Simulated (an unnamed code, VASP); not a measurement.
# What r²SCAN cost for Ru14Pt

The system is a slab of composition Ru14Pt. A relaxation of the atoms at the r²SCAN level (15 atoms, 9×9×1 k mesh) finished in 3.2 min in the unnamed code, on 4 threads of an Intel Xeon Platinum 8259CL (Cascade Lake).

Starting cell: 15 atoms, edges of 4.682, 4.682 and 20.541 Å, angles of 90°, 90° and 120°. Relaxation of the atoms, computed with the unnamed code. Further output: fields on a grid. Settings: plane waves to 500 eV with PAW (an earlier set); a 9×9×1 k mesh; no spin polarisation. r²SCAN took 3.2 min on 4 threads of an Intel Xeon Platinum 8259CL (Cascade Lake). Result: no gap.

Another structure of this composition, at the start: 15 atoms, edges of 4.711, 4.711 and 20.594 Å, angles of 90°, 90° and 120°. Relaxation of the atoms, computed with VASP 6.6.1. Settings: plane waves to 450 eV with PAW (Pt, Ru_pv); a 6×6×1 k mesh; no spin polarisation; PBE. Result: no gap.

The r²SCAN run was launched with `dft run input.yaml --threads 4 --pin off --max-ram 10240MiB --backend cpu --events-out ev --progress --plain --runs-dir out`.

Times are wall-clock times, each measured once on a shared host, where other jobs can slow it. The times of the unnamed code are those of a development build of December 2026. Results belong to these settings; their convergence is not shown here.
